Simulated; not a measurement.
# Timings for SiAs: PBE, CCSDT(Q) and more

SiAs has 2 atoms, and is taken here as neutral and with spin multiplicity 6, which need not be its ground state. A run at the CCSDT(Q)/cc-pVTZ level (77 basis functions) finished in 44 s, on 1 thread of an Intel Xeon at 2.8 GHz. Every run below took under a minute.

Neighbour distances: Si–As 2.45 Å. Single points, computed with an electronic-structure code.

| Method | Basis | Energy (hartree) | Correlation energy (hartree) | Wall time | Hardware | Notes |
| --- | --- | --- | --- | --- | --- | --- |
| LDA | cc-pVTZ (77 functions) | −2520.77809 | – | 0.72 s | 1 thread, Intel Xeon at 2.8 GHz | unrestricted |
| PBE | cc-pVTZ (77 functions) | −2524.75631 | – | 1.3 s | 1 thread, Intel Xeon at 2.8 GHz | unrestricted |
| r²SCAN | cc-pVTZ (77 functions) | −2525.20540 | – | 3.5 s | 1 thread, Intel Xeon at 2.8 GHz | unrestricted |
| HF | cc-pVTZ (77 functions) | −2523.08400 | – | 5.5 s | 1 thread, Intel Xeon at 2.8 GHz | unrestricted |
| B3LYP | cc-pVTZ (77 functions) | −2525.29268 | – | 2.1 s | 1 thread, Intel Xeon at 2.8 GHz | unrestricted |
| PBE0 | cc-pVTZ (77 functions) | −2524.85026 | – | 2.3 s | 1 thread, Intel Xeon at 2.8 GHz | unrestricted |
| ωB97M-V | cc-pVTZ (77 functions) | −2525.09223 | – | 7.5 s | 1 thread, Intel Xeon at 2.8 GHz | unrestricted |
| B2PLYP | cc-pVTZ (77 functions) | −2524.70576 | – | 2.7 s | 1 thread, Intel Xeon at 2.8 GHz | 19 frozen orbitals; unrestricted |
| MP2 | STO-3G (27 functions) | −2494.74995 | −0.01048 | 0.63 s | 1 thread, Intel Xeon at 2.8 GHz | 19 frozen orbitals; unrestricted; also forces |
| RPA@PBE | cc-pVTZ (77 functions) | −2523.36136 | −0.30118 | 1.9 s | 1 thread, Intel Xeon at 2.8 GHz | 19 frozen orbitals; unrestricted |
| SC-NEVPT2(5,7) | def2-SVP (50 functions) | −2522.77045 | – | 4.0 s | 1 thread, Arm Neoverse V1 | frozen core; restricted open-shell; density fitting; also forces |
| CCSD(T) | cc-pVTZ (77 functions) | −2523.26308 | −0.17908 | 4.2 s | 1 thread, Intel Xeon at 2.8 GHz | 19 frozen orbitals; unrestricted |
| CCSDT | def2-SVP (50 functions) | −2522.80338 | −0.14858 | 4.5 s | 1 thread, Intel Xeon at 2.8 GHz | 19 frozen orbitals; restricted open-shell |
| CCSDT(Q) | cc-pVTZ (77 functions) | −2523.26497 | −0.18097 | 44 s | 1 thread, Intel Xeon at 2.8 GHz | 19 frozen orbitals; unrestricted |

No ratio to PBE/cc-pVTZ is drawn for the higher levels, because of different hardware or settings or searches for a lower state. CCSDT(Q)/cc-pVTZ lies 1.89 millihartree below CCSD(T)/cc-pVTZ. A busy host probably lengthened the run of HF/cc-pVTZ.

The CCSDT(Q)/cc-pVTZ run was launched with `dft run in.yaml --threads 1 --pin off --events-out ev --progress --plain --max-ram 2393MiB`.

Each time is the wall time of a single run on a host shared with other jobs, which makes it rough. The times of the program are those of a development build of December 2026. Unless noted, its times include a search for a lower state from other starts. Results belong to these settings; their convergence is not shown here.
